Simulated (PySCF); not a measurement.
# The cost of calculations on C14H8ClNO2

C14H8ClNO2 (SMILES O=C1C(=O)N(c2ccccc2)c2cc(Cl)ccc21) has 26 atoms, and is taken here as neutral and with spin multiplicity 1. An NMR calculation at the B3LYP/pcSseg-1 level (353 basis functions) took 3.2 min in PySCF, on 1 thread of an Intel Xeon Platinum 8375C (Ice Lake).

Neighbour distances include: C–Cl 1.72 Å, C–O 1.20 Å, C–N 1.38 to 1.41 Å, C–C 1.38 to 1.55 Å. NMR calculations, run with PySCF 2.14.0 (with in-house routines). Settings: pcSseg-1 (353 functions); density fitting. Hardware for each run: 1 thread of an Intel Xeon Platinum 8375C (Ice Lake).
- PBE: 5.3 min; mean C shielding 44.6 ppm, mean H shielding 24.11 ppm, HOMO–LUMO gap 2.03 eV
- B3LYP: 3.2 min; mean C shielding 40.6 ppm, mean H shielding 24.27 ppm, HOMO–LUMO gap 3.54 eV
- PBE0 (also fields on a grid): 5.1 min; mean C shielding 46.5 ppm, mean H shielding 24.01 ppm, HOMO–LUMO gap 3.90 eV

No ratio to PBE is drawn for B3LYP or PBE0, because of different settings or possibly different loads on the hosts.

Times are wall-clock times, each measured once on a shared host, where other jobs can slow it. The results hold for the settings shown, and need not be converged.
